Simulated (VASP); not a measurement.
# The cost of calculations on RbPt3

The system is a crystal of composition RbPt3. A run at the r²SCAN level (4 atoms, 6×6×6 k mesh) needed 1.9 min in VASP, with 1 MPI rank on an Intel Xeon. Every run below took under ten minutes.

Starting cell: 4 atoms, space group Pm-3m, edges of 4.248 Å, angles of 90°, 19.16 Å³ per atom. Relaxation of cell and atoms, run with VASP 6.6.1. Settings: plane waves to 600 eV with PAW (Pt, Rb_sv); a 12×12×12 k mesh; no spin polarisation. PBE took 5.9 min with 1 MPI rank on an Intel Xeon Platinum 8481C (Sapphire Rapids). Result: relaxed volume 19.25 Å³/atom, no gap.

Another cell: 4 atoms, space group Pm-3m, edges of 4.443 Å, angles of 90°, 21.92 Å³ per atom. Single point, computed with VASP 6.6.1. Settings: plane waves to 550 eV with PAW (Pt, Rb_sv); a 6×6×6 k mesh; no spin polarisation. r²SCAN took 1.9 min with 1 MPI rank on an Intel Xeon. Result: no gap, pressure −11.5 GPa.

The time of r²SCAN includes a first step with PBE, which took 28 s.

Each step of the r²SCAN run was launched with `mpirun -np 1 vasp_std > vasp.out`.

Each time is the wall time of a single run on a host shared with other jobs, which makes it rough. Results belong to these settings; their convergence is not shown here.
